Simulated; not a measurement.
# Lu3PN2: results and run times by method

The system is a crystal of composition Lu3PN2. A run at the r²SCAN level (6 atoms, 10×10×10 k mesh) took 49 s, on 4 threads of an Arm Neoverse N1. Every run below took under five minutes.

Cell: 6 atoms, space group I4/mmm, edges of 7.913 Å, angles of 153.9°, 153.9° and 37.2°, 15.95 Å³ per atom. Single points with forces, stress and bands on a path, computed with an electronic-structure code. Settings: a 10×10×10 k mesh; no spin polarisation. Each run used 4 threads of an Arm Neoverse N1.

| Method | Basis | Gap (eV) | Pressure (GPa) | Largest force (eV/Å) | Wall time | Notes |
| --- | --- | --- | --- | --- | --- | --- |
| PBE | PAW, 420 eV | none | 1.7 | 0.089 | 35 s | also fields on a grid |
| r²SCAN | PAW, 500 eV | none | 0.0 | 0.001 | 49 s |  |

No ratio is drawn from the two times, since the runs differ in settings.

Starting cell: 6 atoms, space group I4/mmm, edges of 7.943 Å, angles of 153.9°, 153.9° and 37.2°, 16.15 Å³ per atom. Relaxation of cell and atoms, computed with an electronic-structure code. Settings: plane waves to 500 eV with PAW; a 10×10×10 k mesh; no spin polarisation. r²SCAN took 3.6 min on 4 threads of an Arm Neoverse N1. Result: relaxed volume 15.95 Å³/atom, no gap.

The r²SCAN (single point) run was launched with `dft run input.yaml --threads 4 --pin off --max-ram 5529MiB --backend cpu --events-out ev --progress --plain --runs-dir out`.

Each time is the wall time of a single run on a host shared with other jobs, which makes it rough. The program was a development build of December 2026, and later builds may differ in speed. The results hold for the settings shown, and need not be converged.
